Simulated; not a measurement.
How long does B3LYP take for C3H10S2Si?

C3H10S2Si (SMILES C[SiH2]CSCS) has 16 atoms, and is taken here as neutral and with spin multiplicity 1. A geometry optimisation at the B3LYP/STO-3G level (52 basis functions) needed 22 s, on 1 thread of an AMD EPYC 7B13 (Zen 3). Every run below took under a minute.

Neighbour distances at the start include: C–S 1.72 to 1.82 Å, Si–C 1.85 to 1.86 Å, S–H 1.32 Å, Si–H 1.47 to 1.48 Å. Geometry optimisations, computed with an electronic-structure code. Settings: STO-3G (52 functions).

Method  Energy (hartree)  Dipole (D)  Wall time  Hardware                                              Notes
PBE-D4  −1191.95166       1.22        41 s       1 thread, Intel Xeon Platinum 8559C (Emerald Rapids)
B3LYP   −1192.65244       1.22        22 s       1 thread, AMD EPYC 7B13 (Zen 3)                       no search from other starts

No cost ratio is given, since the runs differ in hardware and settings.

The B3LYP run was launched with:
    dft run input.yaml --threads 1 --pin off --max-ram 2048MiB --backend cpu --events-out ev --progress --plain --runs-dir out

Each time is the wall time of a single run on a shared host, where other jobs can slow it. The times of the program are those of a development build of December 2026. Unless noted, its times include a search for a lower state from other starts. The results hold for the settings shown, and need not be converged.
